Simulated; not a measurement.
# How long does r²SCAN take for C5H5FN2O?

C5H5FN2O (SMILES Cn1nc(C=O)cc1F) has 14 atoms, and is taken here as neutral and with spin multiplicity 1. A run at the r²SCAN-D4/def2-SVP level (151 basis functions) needed 2.0 s, on 4 threads of an Arm Neoverse V1. Every run below took under ten seconds.

Neighbour distances include: C–F 1.33 Å, C–O 1.20 Å, N–N 1.32 Å, C–N 1.33 to 1.44 Å. Single points, computed with an electronic-structure code. Each one ran with 4 threads of an Arm Neoverse V1.
- r²SCAN-D4 (def2-SVP, 151 functions; no search from other starts): 2.0 s; energy −477.46529 hartree
- HF (STO-3G, 50 functions): 0.24 s; energy −469.23540 hartree

No cost ratio is given, since the runs differ in settings.

The r²SCAN-D4/def2-SVP run was launched with `dft run input.yaml --threads 4 --pin off --max-ram 7830MiB --events-out events.jsonl --progress --plain --runs-dir runs`.

Times are wall-clock times, each measured once on a shared host, where other jobs can slow it. The program was a development build of December 2026, and later builds may differ in speed. Unless noted, its times include a search for a lower state from other starts. The results hold for the settings shown, and need not be converged.
